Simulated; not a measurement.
# The cost of calculations on CrB

CrB has 2 atoms, and is taken here as neutral and with spin multiplicity 8, which need not be its ground state. A run at the CCSDTQ/def2-SVP level (45 basis functions) finished in 60 s, on one NVIDIA H100 GPU and 2 threads of an AMD EPYC 7R13 (Zen 3). Every run below took under five minutes.

Neighbour distances: Cr–B 2.12 Å. Single points, computed with an electronic-structure code. Settings: def2-SVP (45 functions).

| Method | Energy (hartree) | Correlation energy (hartree) | Wall time | Hardware | Notes |
| --- | --- | --- | --- | --- | --- |
| PBE | −1068.68793 | – | 4.7 s | 1 thread, AMD EPYC 7R13 (Zen 3) | unrestricted |
| r²SCAN | −1068.93298 | – | 5.0 s | 1 thread, AMD EPYC 7R13 (Zen 3) | unrestricted |
| HF | −1067.70691 | – | 2.0 s | 1 thread, AMD EPYC 7R13 (Zen 3) | unrestricted |
| B3LYP | −1068.98054 | – | 1.8 s | 1 thread, AMD EPYC 7R13 (Zen 3) | unrestricted |
| PBE0 | −1068.71802 | – | 1.4 s | 1 thread, AMD EPYC 7R13 (Zen 3) | unrestricted |
| ωB97M-V | −1068.87338 | – | 7.0 s | 1 thread, AMD EPYC 7R13 (Zen 3) | unrestricted |
| PBE-QIDH | −1068.45102 | – | 2.3 s | 1 thread, AMD EPYC 7R13 (Zen 3) | 10 frozen orbitals; unrestricted |
| RPA@PBE | −1067.94654 | −0.26947 | 6.0 s | 1 thread, AMD EPYC 7R13 (Zen 3) | 10 frozen orbitals; unrestricted |
| CCSD(T) | −1067.84874 | −0.14183 | 14 s | 1 thread, AMD EPYC 7R13 (Zen 3) | 10 frozen orbitals; unrestricted |
| CCSDT(Q) | −1067.85072 | −0.14381 | 25 s | 1 thread, AMD EPYC 7R13 (Zen 3) | 10 frozen orbitals; unrestricted |
| CCSDTQ | −1067.85049 | −0.14922 | 60 s | 1 × NVIDIA H100 + 2 threads, AMD EPYC 7R13 (Zen 3) | 10 frozen orbitals; restricted open-shell |

No ratio to PBE is drawn for the higher levels, because of different hardware or settings or searches for a lower state. CCSDT(Q) lies 1.98 millihartree below CCSD(T). The T1 diagnostic reaches 0.054, so coupled cluster is less dependable here than usual.

The CCSDTQ run was launched with `dft run in.yaml --threads 2 --pin off --events-out ev --progress --plain --max-ram 24576MiB --backend cuda --devices 0, --max-vram 18GiB`.

Each time is the wall time of a single run on a host shared with other jobs, which makes it rough. Other jobs may have used the GPU too. The times of the program are those of a development build of December 2026. Unless noted, its times include a search for a lower state from other starts. The results hold for the settings shown, and need not be converged.
